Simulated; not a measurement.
# Timings for GeSi64C63: PBE, HSE06 and more

The system is a supercell of composition GeSi64C63. A run at the HSE06 level (128 atoms, 1×1×1 shifted k mesh) finished in 33 s, on one NVIDIA H100 GPU and 4 threads of an AMD EPYC 7R13 (Zen 3), building on an earlier run. Every run below took under a minute.

Cell: 128 atoms, edges of 12.388 Å, angles of 60°, 10.50 Å³ per atom. Single points with forces, run with an electronic-structure code. Settings: no spin polarisation. Each run used one NVIDIA H100 GPU and 4 threads of an AMD EPYC 7R13 (Zen 3).
- PBE (plane waves to 420 eV with PAW (an earlier set); 2×2×2 shifted mesh; started from an earlier run; also populations and analysis of states): 14 s; gap 1.15 eV, largest force 0.090 eV/Å
- r²SCAN (plane waves to 500 eV with PAW (an earlier set); 2×2×2 shifted mesh): 8.3 s; gap 1.47 eV, largest force 0.271 eV/Å
- HSE06 (plane waves to 420 eV with PAW (an earlier set); 1×1×1 shifted mesh; started from an earlier run; also populations and analysis of states): 33 s; gap 1.98 eV, largest force 0.119 eV/Å

No ratio to PBE is drawn for r²SCAN or HSE06, since the runs differ in settings.

Times are wall-clock times, each measured once on a host shared with other jobs, which makes it rough. Other jobs may have used the GPU too. The times of the program are those of a development build of December 2026. Gaps lie between the cell's highest filled and lowest empty level on the k mesh. Results belong to these settings; their convergence is not shown here.
